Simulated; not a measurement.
# Timings for GaBPH: PBE, CCSDT(Q) and more

GaBPH has 4 atoms, and is taken here as neutral and with spin multiplicity 5, which need not be its ground state. A run at the CCSDT(Q)/cc-pVDZ level (64 basis functions) finished in 58 s, on 1 thread of an Arm Neoverse V1. Every run below took under a minute.

Neighbour distances: Ga–P 2.19 Å, Ga–B 2.16 Å, B–P 1.80 Å, Ga–H 1.54 Å. Single points, run with an electronic-structure code. Settings: cc-pVDZ (64 functions); unrestricted. Each one ran with 1 thread of an Arm Neoverse V1.

| Method | Energy (hartree) | Correlation energy (hartree) | Wall time | Notes |
| --- | --- | --- | --- | --- |
| PBE | −2290.89497 | – | 7.5 s |  |
| r²SCAN | −2291.33788 | – | 21 s |  |
| HF | −2289.02595 | – | 2.1 s |  |
| B3LYP | −2291.44418 | – | 4.2 s |  |
| PBE0 | −2290.97080 | – | 4.7 s |  |
| ωB97M-V | −2291.23475 | – | 24 s |  |
| B2PLYP | −2290.79272 | – | 6.5 s | 20 frozen orbitals |
| MP2 | −2289.21079 | −0.18483 | 8.5 s | 20 frozen orbitals; also forces |
| RPA@PBE | −2289.36599 | −0.38153 | 11 s | 20 frozen orbitals |
| CCSD | −2289.24757 | −0.22162 | 11 s | 20 frozen orbitals |
| CCSD(T) | −2289.25680 | −0.23085 | 11 s | 20 frozen orbitals |
| CCSDT(Q) | −2289.25959 | −0.23364 | 58 s | 20 frozen orbitals |

No ratio to PBE is drawn for the higher levels, because of different settings or searches for a lower state. CCSDT(Q) lies 2.79 millihartree below CCSD(T). The T1 diagnostic reaches 0.052, so coupled cluster is less dependable here than usual.

The CCSDT(Q) run was launched with `dft run in.yaml --threads 1 --pin off --events-out ev --progress --plain --max-ram 2393MiB`.

Each time is the wall time of a single run on a host shared with other jobs, which makes it rough. The times of the program are those of a development build of December 2026. Unless noted, its times include a search for a lower state from other starts. Results belong to these settings; their convergence is not shown here.
